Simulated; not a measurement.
Timings for C3H6GaNS: HF and r²SCAN

C3H6GaNS (SMILES N#C[CH2][GaH][CH2]S) has 12 atoms, and is taken here as neutral and with spin multiplicity 1. A run at the r²SCAN-D4/def2-SVP level (136 basis functions) finished in 2.2 s, on 2 threads of an Intel Xeon Platinum 8375C (Ice Lake).

Neighbour distances include: Ga–C 2.06 to 2.08 Å, C–S 1.84 Å, C–N 1.15 Å, C–C 1.43 Å. Single points, computed with an electronic-structure code. Hardware for each run: 2 threads of an Intel Xeon Platinum 8375C (Ice Lake).

Method     Basis                     Energy (hartree)  HOMO–LUMO gap (eV)  Wall time  Notes
r²SCAN-D4  def2-SVP (136 functions)  −2495.05667       3.16                2.2 s      no search from other starts
HF         STO-3G (53 functions)     −2463.44306       –                   1.4 s

No cost ratio is given, since the runs differ in settings.

The r²SCAN-D4/def2-SVP run was launched with:
    dft run input.yaml --threads 2 --pin off --max-ram 5220MiB --events-out events.jsonl --progress --plain --runs-dir runs

Each time is the wall time of a single run on a shared host, where other jobs can slow it. The program was a development build of December 2026, and later builds may differ in speed. Unless noted, its times include a search for a lower state from other starts. The results hold for the settings shown, and need not be converged.
